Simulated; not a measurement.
# How long does CCSD(T) take for C6H7BrO?

C6H7BrO (SMILES C=C1CC(Br)CC1=O) has 15 atoms, and is taken here as neutral and with spin multiplicity 1. A run at the CCSD(T)/def2-SVP level (165 basis functions) took 95 s, on 4 threads of an Arm Neoverse V1. Every run below took under five minutes.

Neighbour distances: C–Br 1.99 Å, C–O 1.21 Å, C–C 1.34 to 1.54 Å, C–H 1.09 to 1.11 Å. Single points, run with an electronic-structure code. Each one ran with 4 threads of an Arm Neoverse V1.

| Method | Basis | Energy (hartree) | Correlation energy (hartree) | HOMO–LUMO gap (eV) | Dipole (D) | Wall time | Notes |
| --- | --- | --- | --- | --- | --- | --- | --- |
| PBE0 | def2-SVPD (240 functions) | −2881.04630 | – | 5.46 | 3.58 | 11 s | also forces |
| MP2 | def2-TZVPP (363 functions) | −2880.13523 | −1.47497 | – | – | 19 s | 16 frozen orbitals |
| CCSD(T) | def2-SVP (165 functions) | −2879.30838 | −1.30765 | – | – | 95 s | 16 frozen orbitals |

No ratio to PBE0/def2-SVPD is drawn for MP2/def2-TZVPP or CCSD(T)/def2-SVP, since the runs differ in settings.

Another geometry was used too. Neighbour distances: C–Br 1.98 Å, C–O 1.20 Å, C–C 1.33 to 1.53 Å, C–H 1.08 to 1.09 Å. Single point, computed with an electronic-structure code. Settings: def2-SVP (165 functions); no search from other starts. r²SCAN-D4 took 3.6 s on 4 threads of an Arm Neoverse V1. Result: energy −2881.49418 hartree.

The CCSD(T)/def2-SVP run was launched with `dft run input.yaml --threads 4 --pin off --max-ram 7830MiB --events-out events.jsonl --progress --plain --runs-dir runs`.

Times are wall-clock times, each measured once on a host shared with other jobs, which makes it rough. The times of the program are those of a development build of December 2026. Unless noted, its times include a search for a lower state from other starts. Results belong to these settings; their convergence is not shown here.
